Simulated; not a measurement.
# The cost of calculations on CH6AlBGe

CH6AlBGe has 10 atoms, and is taken here as neutral and with spin multiplicity 1. A run at the r²SCAN-D4/def2-SVP level (108 basis functions) finished in 1.1 s, on 2 threads of an Intel Xeon 6975P-C (Granite Rapids). Every run below took under ten seconds.

Neighbour distances include: Al–Ge 2.47 Å, Ge–C 2.18 Å, B–Ge 2.18 Å, Al–C 2.12 Å. Single points, computed with an electronic-structure code. Each run used 2 threads of an Intel Xeon 6975P-C (Granite Rapids).

| Method | Basis | Energy (hartree) | HOMO–LUMO gap (eV) | Wall time | Notes |
| --- | --- | --- | --- | --- | --- |
| r²SCAN-D4 | def2-SVP (108 functions) | −2385.45649 | 1.85 | 1.1 s | no search from other starts |
| HF | STO-3G (43 functions) | −2355.86601 | – | 0.18 s |  |

No ratio is drawn from the two times, since the runs differ in settings.

The r²SCAN-D4/def2-SVP run was launched with `dft run input.yaml --threads 2 --pin off --max-ram 4350MiB --events-out events.jsonl --progress --plain --runs-dir runs`.

Times are wall-clock times, each measured once on a shared host, where other jobs can slow it. The times of the program are those of a development build of December 2026. Unless noted, its times include a search for a lower state from other starts. The results hold for the settings shown, and need not be converged.
